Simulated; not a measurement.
# CBrClSi: results and run times by method

CBrClSi has 4 atoms, and is taken here as neutral and with spin multiplicity 1. A run at the CCSD(T)/def2-TZVPP level (163 basis functions) finished in 42 s, on 2 threads of an Intel Xeon Platinum 8259CL (Cascade Lake).

Neighbour distances: C–Br 1.78 Å, Si–Cl 2.06 Å, Si–C 1.70 Å. Single points, run with an electronic-structure code. Settings: def2-TZVPP (163 functions). Each one ran with 2 threads of an Intel Xeon Platinum 8259CL (Cascade Lake).
- PBE-D4: 2.0 s; energy −3361.14438 hartree
- r²SCAN-D4: 3.6 s; energy −3361.80614 hartree
- B3LYP-D4: 3.2 s; energy −3361.96497 hartree
- PBE0-D4: 3.1 s; energy −3361.28103 hartree, HOMO–LUMO gap 2.66 eV
- ωB97M-V: 8.5 s; energy −3361.69750 hartree
- CCSD(T) (20 frozen orbitals): 42 s; energy −3359.42763 hartree, correlation energy −0.78841 hartree

On like hardware and at like settings, r²SCAN-D4 took about 1.8 times as long as PBE-D4, ωB97M-V about 4.3 times and CCSD(T) about 21 times.

The CCSD(T) run was launched with `dft run in.yaml --threads 2 --pin off --events-out ev --progress --plain --max-ram 4352MiB`.

Each time is the wall time of a single run on a shared host, where other jobs can slow it. The times of the program are those of a development build of December 2026. Unless noted, its times include a search for a lower state from other starts. The results hold for the settings shown, and need not be converged.
